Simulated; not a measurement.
# The cost of calculations on AlSi2NH

AlSi2NH has 5 atoms, and is taken here with a charge of −1 and with spin multiplicity 1. A run at the r²SCAN-D4/def2-SVPD level (100 basis functions) took 2.8 s, on 1 thread of an Intel Xeon at 2.7 GHz. Every run below took under ten seconds.

Neighbour distances: Si–Si 2.17 Å, Si–N 1.67 Å, Al–N 1.73 Å, Si–H 1.56 Å. Single points, computed with an electronic-structure code. Each run used 1 thread of an Intel Xeon at 2.7 GHz.

| Method | Basis | Energy (hartree) | HOMO–LUMO gap (eV) | Wall time | Notes |
| --- | --- | --- | --- | --- | --- |
| r²SCAN-D4 | def2-SVPD (100 functions) | −876.34476 | 0.38 | 2.8 s | no search from other starts |
| HF | STO-3G (33 functions) | −864.12711 | – | 0.34 s |  |

No ratio is drawn from the two times, since the runs differ in settings.

The r²SCAN-D4/def2-SVPD run was launched with `dft run input.yaml --threads 1 --pin off --max-ram 2610MiB --events-out events.jsonl --progress --plain --runs-dir runs`.

Times are wall-clock times, each measured once on a shared host, where other jobs can slow it. The times of the program are those of a development build of December 2026. Unless noted, its times include a search for a lower state from other starts. Results belong to these settings; their convergence is not shown here.
